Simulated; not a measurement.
# AlSiH4O4F: results and run times by method

AlSiH4O4F (SMILES O[Si](O)(O)[O][AlH][F]) has 11 atoms, and is taken here as neutral and with spin multiplicity 1. A run at the CCSD(T)/def2-TZVPP level (295 basis functions) finished in 6.5 s, on one NVIDIA H100 GPU and 2 threads of an AMD EPYC 7R13 (Zen 3). Every run below took under ten seconds.

Neighbour distances include: Si–O 1.62 to 1.64 Å, Al–F 1.65 Å, Al–O 1.67 Å, Al–H 1.56 Å. Single points, computed with an electronic-structure code. Hardware for each run: one NVIDIA H100 GPU and 2 threads of an AMD EPYC 7R13 (Zen 3).

| Method | Basis | Energy (hartree) | Correlation energy (hartree) | HOMO–LUMO gap (eV) | Dipole (D) | Wall time | Notes |
| --- | --- | --- | --- | --- | --- | --- | --- |
| LDA | def2-TZVPP (295 functions) | −930.64353 | – | 5.78 | – | 3.8 s |  |
| revPBE-D4 | def2-TZVPP (295 functions) | −935.38861 | – | 5.85 | – | 2.9 s |  |
| B97M-V | def2-TZVPP (295 functions) | −935.37689 | – | 6.43 | – | 7.5 s |  |
| r²SCAN-D4 | def2-TZVPP (295 functions) | −935.40340 | – | 6.63 | 1.48 | 3.4 s | also forces |
| HSE06-D4 | def2-TZVPP (295 functions) | −934.95590 | – | 7.57 | – | 7.0 s |  |
| PBE0-D4 | def2-TZVPP (295 functions) | −934.98602 | – | 8.35 | – | 2.5 s |  |
| r²SCAN0-D4 | def2-TZVPP (295 functions) | −935.33775 | – | 8.90 | – | 5.5 s |  |
| PBE-QIDH | def2-TZVPP (295 functions) | −934.76858 | – | – | – | 6.0 s | 15 frozen orbitals |
| MP2 | def2-QZVPP (545 functions) | −934.20403 | −1.50604 | – | – | 6.0 s | 15 frozen orbitals |
| RPA@PBE | def2-TZVPP (295 functions) | −934.68595 | −2.11324 | – | – | 5.5 s | 15 frozen orbitals |
| CCSD(T) | def2-TZVPP (295 functions) | −934.10862 | −1.44832 | – | – | 6.5 s | 15 frozen orbitals |

No ratio to LDA/def2-TZVPP is drawn for the higher levels, because of different settings or a GPU on a shared host.

The CCSD(T)/def2-TZVPP run was launched with `dft run in.yaml --threads 2 --pin off --events-out ev --progress --plain --max-ram 32768MiB --backend cuda --devices 0, --max-vram 18GiB`.

Each time is the wall time of a single run on a shared host, where other jobs can slow it. Other jobs may have used the GPU too. The program was a development build of December 2026, and later builds may differ in speed. Unless noted, its times include a search for a lower state from other starts. The results hold for the settings shown, and need not be converged.
